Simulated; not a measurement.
# The cost of calculations on C3H3LiSi

C3H3LiSi has 8 atoms, and is taken here as neutral and with spin multiplicity 1. A run at the CCSD(T)/def2-TZVP level (162 basis functions) needed 24 s, on 2 threads of an Arm Neoverse V2. Every run below took under a minute.

Neighbour distances include: Si–C 1.90 to 2.10 Å, Li–Si 2.65 Å, C–C 1.44 Å, Li–C 2.00 to 2.11 Å. Single points, run with an electronic-structure code. Each run used 2 threads of an Arm Neoverse V2.
- PBE0 (def2-TZVPD, 198 functions; also forces): 4.8 s; energy −412.83613 hartree, HOMO–LUMO gap 4.62 eV, dipole 3.67 D
- CCSD(T) (def2-TZVP, 162 functions; 8 frozen orbitals): 24 s; energy −412.38325 hartree, correlation energy −0.69062 hartree

No cost ratio is given, since the runs differ in settings.

Another geometry was used too. Neighbour distances include: Si–C 1.91 to 2.17 Å, Li–Si 2.62 Å, C–C 1.42 Å, Li–C 2.06 to 2.21 Å. Single point, run with an electronic-structure code. Settings: def2-SVP (84 functions); no search from other starts. r²SCAN-D4 took 1.4 s on 2 threads of an Arm Neoverse V2. Result: energy −412.77696 hartree.

The CCSD(T)/def2-TZVP run was launched with `dft run input.yaml --threads 2 --pin off --max-ram 4350MiB --events-out events.jsonl --progress --plain --runs-dir runs`.

Each time is the wall time of a single run on a shared host, where other jobs can slow it. The program was a development build of December 2026, and later builds may differ in speed. Unless noted, its times include a search for a lower state from other starts. Results belong to these settings; their convergence is not shown here.
